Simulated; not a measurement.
# Timings for C5H8S: HF and r²SCAN

C5H8S (SMILES SC1C2CCC12) has 14 atoms, and is taken here as neutral and with spin multiplicity 1. A run at the r²SCAN-D4/def2-SVP level (128 basis functions) took 1.8 s, on 2 threads of an Intel Xeon 6975P-C (Granite Rapids). Every run below took under ten seconds.

Neighbour distances: C–S 1.81 Å, C–C 1.49 to 1.54 Å, S–H 1.33 Å, C–H 1.08 to 1.09 Å. Single points, computed with an electronic-structure code. Each one ran with 2 threads of an Intel Xeon 6975P-C (Granite Rapids).
- r²SCAN-D4 (def2-SVP, 128 functions; no search from other starts): 1.8 s; energy −593.05992 hartree
- HF (STO-3G, 42 functions): 0.20 s; energy −584.80241 hartree

No ratio is drawn from the two times, since the runs differ in settings.

The r²SCAN-D4/def2-SVP run was launched with `dft run input.yaml --threads 2 --pin off --max-ram 4350MiB --events-out events.jsonl --progress --plain --runs-dir runs`.

Times are wall-clock times, each measured once on a shared host, where other jobs can slow it. The times of the program are those of a development build of December 2026. Unless noted, its times include a search for a lower state from other starts. The results hold for the settings shown, and need not be converged.
